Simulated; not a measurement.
# CH5AlClF at 12 levels of theory: results, times and hardware

CH5AlClF has 9 atoms, and is taken here as neutral and with spin multiplicity 1. A run at the CCSD(T)/def2-TZVPP level (216 basis functions) took 41 s, on 4 threads of an Arm Neoverse V2. Every run below took under a minute.

Neighbour distances include: Al–Cl 2.10 Å, Al–F 1.65 Å, Al–C 1.93 Å, C–H 1.09 Å. No bond of normal length joins CH3AlClF and H2, which come within 2.34 Å. The geometry need not be a minimum. Single points, run with an electronic-structure code. Each run used 4 threads of an Arm Neoverse V2.

| Method | Basis | Energy (hartree) | Correlation energy (hartree) | HOMO–LUMO gap (eV) | Wall time | Notes |
| --- | --- | --- | --- | --- | --- | --- |
| BLYP-D4 | def2-TZVPP (216 functions) | −843.78171 | – | – | 1.2 s |  |
| PBE-D4 | def2-TZVPP (216 functions) | −843.32405 | – | – | 1.2 s |  |
| B97M-V | def2-TZVPP (216 functions) | −843.59423 | – | – | 5.5 s |  |
| r²SCAN-D4 | def2-TZVPP (216 functions) | −843.68535 | – | – | 2.4 s |  |
| HF | STO-3G (33 functions) | −832.05784 | – | – | 0.10 s |  |
| B3LYP-D4 | def2-TZVPP (216 functions) | −843.86216 | – | – | 1.5 s |  |
| PBE0-D4 | def2-TZVPP (216 functions) | −843.39446 | – | 8.74 | 1.7 s |  |
| ωB97M-V | def2-TZVPP (216 functions) | −843.71090 | – | – | 4.8 s |  |
| PBE-QIDH | def2-TZVPP (216 functions) | −843.20741 | – | – | 2.8 s | 12 frozen orbitals |
| MP2 | def2-QZVPP (404 functions) | −842.67108 | −0.78928 | – | 9.0 s | 12 frozen orbitals |
| RPA@PBE | def2-TZVPP (216 functions) | −842.99737 | −1.19044 | – | 2.5 s | 12 frozen orbitals |
| CCSD(T) | def2-TZVPP (216 functions) | −842.64566 | −0.79137 | – | 41 s | 12 frozen orbitals |

With matching settings and hardware, PBE-QIDH/def2-TZVPP took about 2.3 times as long as PBE-D4/def2-TZVPP, RPA@PBE/def2-TZVPP about 2.1 times and CCSD(T)/def2-TZVPP about 34 times. No ratio to PBE-D4/def2-TZVPP is drawn for MP2/def2-QZVPP, since the runs differ in settings.

The CCSD(T)/def2-TZVPP run was launched with `dft run in.yaml --threads 4 --pin off --events-out ev --progress --plain --max-ram 9574MiB`.

Each time is the wall time of a single run on a shared host, where other jobs can slow it. The program was a development build of December 2026, and later builds may differ in speed. Unless noted, its times include a search for a lower state from other starts. Results belong to these settings; their convergence is not shown here.
